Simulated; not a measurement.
# CH4GeN: results and run times by method

CH4GeN has 7 atoms, and is taken here with a charge of −1 and with spin multiplicity 1. A run at the CCSD(T)/def2-TZVPPD level (196 basis functions) finished in 73 s, on 2 threads of an Arm Neoverse V2. Every run below took under five minutes.

Neighbour distances: C–N 1.15 Å, Ge–H 1.62 Å, C–H 1.09 Å. No bond of normal length joins CHN and GeH3, which come within 2.23 Å. Single points, run with an electronic-structure code. Settings: def2-TZVPPD (196 functions). Each one ran with 2 threads of an Arm Neoverse V2.

| Method | Energy (hartree) | Correlation energy (hartree) | HOMO–LUMO gap (eV) | Wall time | Notes |
| --- | --- | --- | --- | --- | --- |
| PBE-D4 | −2171.85624 | – | – | 2.1 s |  |
| r²SCAN-D4 | −2172.22104 | – | – | 4.0 s |  |
| B3LYP-D4 | −2172.35358 | – | – | 2.9 s |  |
| PBE0-D4 | −2171.90900 | – | 4.80 | 2.4 s |  |
| ωB97M-V | −2172.12992 | – | – | 9.0 s |  |
| CCSD(T) | −2170.70241 | −0.68558 | – | 73 s | 11 frozen orbitals |

On like hardware and at like settings, r²SCAN-D4 took about 1.9 times as long as PBE-D4, ωB97M-V about 4.4 times and CCSD(T) about 35 times.

The CCSD(T) run was launched with `dft run in.yaml --threads 2 --pin off --events-out ev --progress --plain --max-ram 4352MiB`.

Each time is the wall time of a single run on a shared host, where other jobs can slow it. The times of the program are those of a development build of December 2026. Unless noted, its times include a search for a lower state from other starts. The results hold for the settings shown, and need not be converged.
